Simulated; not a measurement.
# The cost of calculations on Ca2MgO3

The system is a crystal of composition Ca2MgO3. A run at the HSE06 level (6 atoms, 6×6×6 k mesh) finished in 4.3 min, on 4 threads of an Arm Neoverse N1. Every run below took under five minutes.

Cell: 6 atoms, space group Immm, edges of 5.663 Å, angles of 146.8°, 131.3° and 60.3°, 12.35 Å³ per atom. Single points with forces, stress and bands on a path, run with an electronic-structure code. Settings: no spin polarisation. Each one ran with 4 threads of an Arm Neoverse N1.
- PBE (plane waves to 420 eV with PAW; 10×10×10 mesh; also fields on a grid): 16 s; gap 4.18 eV, pressure 3.1 GPa, largest force 0.043 eV/Å
- r²SCAN (plane waves to 500 eV with PAW; 10×10×10 mesh; also fields on a grid): 29 s; gap 4.76 eV, pressure 0.0 GPa, largest force 0.004 eV/Å
- HSE06 (plane waves to 420 eV with PAW; 6×6×6 mesh): 4.3 min; gap 5.86 eV, pressure 0.0 GPa, largest force 0.048 eV/Å
- PBE0 (plane waves to 420 eV with PAW; 6×6×6 mesh): 3.9 min; gap 6.58 eV, pressure 0.0 GPa, largest force 0.045 eV/Å

No ratio to PBE is drawn for r²SCAN, HSE06 or PBE0, since the runs differ in settings.

Starting cell: 6 atoms, space group Immm, edges of 5.708 Å, angles of 146.7°, 131.2° and 60.3°, 12.67 Å³ per atom. Relaxation of cell and atoms, run with an electronic-structure code. Settings: plane waves to 500 eV with PAW; an 8×8×8 k mesh; no spin polarisation. r²SCAN took 50 s on 4 threads of an Arm Neoverse N1. Result: relaxed volume 12.35 Å³/atom, gap 4.76 eV.

The HSE06 run was launched with `dft run input.yaml --threads 4 --pin off --max-ram 5529MiB --backend cpu --events-out ev --progress --plain --runs-dir out`.

Times are wall-clock times, each measured once on a host shared with other jobs, which makes it rough. The program was a development build of December 2026, and later builds may differ in speed. Gaps are read on the k mesh, which can miss the band edges. The results hold for the settings shown, and need not be converged.
